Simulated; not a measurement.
# The cost of calculations on C4H7GaO

C4H7GaO has 13 atoms, and is taken here as neutral and with spin multiplicity 1. A run at the r²SCAN-D4/def2-SVP level (137 basis functions) finished in 6.0 s, on 2 threads of an AMD EPYC (Zen 3). Every run below took under ten seconds.

Neighbour distances include: Ga–O 2.18 Å, Ga–C 1.97 to 2.03 Å, C–O 1.48 Å, C–C 1.21 Å. Single points, run with an electronic-structure code. Each run used 2 threads of an AMD EPYC (Zen 3).
- r²SCAN-D4 (def2-SVP, 137 functions; no search from other starts): 6.0 s; energy −2156.05992 hartree, HOMO–LUMO gap 5.15 eV
- HF (STO-3G, 50 functions): 0.97 s; energy −2128.32296 hartree

No cost ratio is given, since the runs differ in settings.

The r²SCAN-D4/def2-SVP run was launched with `dft run input.yaml --threads 2 --pin off --max-ram 5220MiB --events-out events.jsonl --progress --plain --runs-dir runs`.

Each time is the wall time of a single run on a host shared with other jobs, which makes it rough. The program was a development build of December 2026, and later builds may differ in speed. Unless noted, its times include a search for a lower state from other starts. Results belong to these settings; their convergence is not shown here.
